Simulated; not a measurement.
# Timings for SnBi2: PBE, PBE0 and more

SnBi2 has 3 atoms, and is taken here with a charge of +1 and with spin multiplicity 2. A run at the PBE0-D4/def2-TZVP level (150 basis functions) finished in 9.0 s, on 4 threads of an Arm Neoverse V2, building on an earlier run.

Neighbour distances: Bi–Bi 2.83 Å, Sn–Bi 2.89 Å. Single points, run with an electronic-structure code. Settings: def2-TZVP (150 functions); unrestricted; no search from other starts; core potential; started from an earlier run. Hardware for each run: 4 threads of an Arm Neoverse V2.

| Method | Energy (hartree) | Wall time |
| --- | --- | --- |
| PBE-D4 | −643.47640 | 2.8 s |
| r²SCAN-D4 | −643.68485 | 17 s |
| PBE0-D4 | −643.41999 | 9.0 s |

No ratio to PBE-D4 is drawn for r²SCAN-D4 or PBE0-D4, because of a start from an earlier run.

The PBE0-D4 run was launched with `dft run in.yaml --threads 4 --pin off --events-out ev --progress --plain --max-ram 3916MiB`.

Times are wall-clock times, each measured once on a shared host, where other jobs can slow it. The times of the program are those of a development build of December 2026. The results hold for the settings shown, and need not be converged.
